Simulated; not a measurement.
# The cost of calculations on C2H8FOSbSi

C2H8FOSbSi has 14 atoms, and is taken here with a charge of +1 and with spin multiplicity 2. A run at the CAM-B3LYP/def2-SVPD level (206 basis functions) finished in 32 s, on 4 threads of an Arm Neoverse V2. Every run below took under a minute.

Neighbour distances include: Si–Sb 2.57 Å, Sb–F 1.90 Å, Sb–O 2.16 Å, C–O 1.35 Å. The geometry need not be a minimum. Single point, run with an electronic-structure code. Settings: def2-SVPD (206 functions); unrestricted; core potential. CAM-B3LYP took 32 s on 4 threads of an Arm Neoverse V2. Result: energy −785.11728 hartree.

Another geometry was used too. Neighbour distances include: Si–Sb 2.50 Å, Sb–F 1.85 Å, Sb–O 1.87 Å, C–O 1.36 Å. The geometry need not be a minimum. Single point, computed with an electronic-structure code. Settings: def2-TZVP (259 functions); unrestricted; no search from other starts; core potential. LDA took 18 s on 4 threads of an Arm Neoverse V2. Result: energy −782.17522 hartree.

The CAM-B3LYP/def2-SVPD run was launched with `dft run in.yaml --threads 4 --pin off --events-out ev --progress --plain --max-ram 11315MiB`.

Times are wall-clock times, each measured once on a shared host, where other jobs can slow it. The program was a development build of December 2026, and later builds may differ in speed. Unless noted, its times include a search for a lower state from other starts. Results belong to these settings; their convergence is not shown here.
